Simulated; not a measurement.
# GaBHCl: results and run times by method

GaBHCl has 4 atoms, and is taken here as neutral and with spin multiplicity 5, which need not be its ground state. A run at the CCSDT(Q)/cc-pVDZ level (64 basis functions) finished in 2.2 min, on 1 thread of an Arm Neoverse V1. Every run below took under five minutes.

Neighbour distances: Ga–Cl 2.15 Å, Ga–B 2.04 Å, Ga–H 1.55 Å. Single points, computed with an electronic-structure code. Settings: cc-pVDZ (64 functions); unrestricted. Hardware for each run: 1 thread of an Arm Neoverse V1.

| Method | Energy (hartree) | Correlation energy (hartree) | Dipole (D) | Wall time | Notes |
| --- | --- | --- | --- | --- | --- |
| PBE | −2409.70903 | – | – | 9.0 s |  |
| r²SCAN | −2410.18292 | – | 2.49 | 27 s | also forces |
| HF | −2407.80060 | – | – | 3.8 s |  |
| B3LYP | −2410.28511 | – | – | 4.7 s |  |
| r²SCAN0 | −2410.14802 | – | – | 9.5 s |  |
| r²SCANh | −2410.16845 | – | – | 8.0 s |  |
| B2PLYP | −2409.61842 | – | – | 4.4 s | 20 frozen orbitals |
| RPA@PBE | −2408.16804 | −0.43517 | – | 12 s | 20 frozen orbitals |
| CCSD(T) | −2408.04487 | −0.24428 | – | 47 s | 20 frozen orbitals; also forces |
| CCSDT(Q) | −2408.04778 | −0.24717 | – | 2.2 min | 20 frozen orbitals |

No ratio to PBE is drawn for the higher levels, because of different settings or searches for a lower state. CCSDT(Q) lies 2.91 millihartree below CCSD(T). The T1 diagnostic reaches 0.052, so coupled cluster is less dependable here than usual.

The CCSDT(Q) run was launched with `dft run in.yaml --threads 1 --pin off --events-out ev --progress --plain --max-ram 2393MiB`.

Times are wall-clock times, each measured once on a host shared with other jobs, which makes it rough. The times of the program are those of a development build of December 2026. Unless noted, its times include a search for a lower state from other starts. Results belong to these settings; their convergence is not shown here.
